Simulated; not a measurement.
# The cost of calculations on MoSi4

MoSi4 has 5 atoms, and is taken here with a charge of −1 and with spin multiplicity 2. A run at the MP2/def2-TZVPD level (212 basis functions) took 7.0 s, on 4 threads of an Arm Neoverse V2, building on an earlier run. Every run below took under a minute.

Neighbour distances: Mo–Si 2.25 to 2.30 Å, Si–Si 2.26 to 2.65 Å. Single points, run with an electronic-structure code. Settings: def2-TZVPD (212 functions); unrestricted; no search from other starts; core potential; started from an earlier run. Each one ran with 4 threads of an Arm Neoverse V2.

| Method | Energy (hartree) | Correlation energy (hartree) | Wall time | Notes |
| --- | --- | --- | --- | --- |
| PBE-D4 | −1225.64182 | – | 7.0 s | also forces |
| revPBE-D4 | −1226.03032 | – | 6.5 s |  |
| r²SCAN-D4 | −1226.09424 | – | 35 s |  |
| B3LYP-D4 | −1226.24972 | – | 22 s |  |
| PBE0-D4 | −1225.66789 | – | 23 s |  |
| r²SCANh-D4 | −1226.05875 | – | 39 s |  |
| MP2 | −1223.96120 | −0.79001 | 7.0 s | 20 frozen orbitals |

No ratio to PBE-D4 is drawn for the higher levels, since the runs differ in settings. The highest filled level lies above zero in at least one run, where the extra charge is then held only by the finite basis. ⟨S²⟩ of the unrestricted determinant reaches 4.05, against 0.75 for a pure spin state.

The MP2 run was launched with `dft run in.yaml --threads 4 --pin off --events-out ev --progress --plain --max-ram 4787MiB`.

Each time is the wall time of a single run on a host shared with other jobs, which makes it rough. The program was a development build of December 2026, and later builds may differ in speed. Results belong to these settings; their convergence is not shown here.
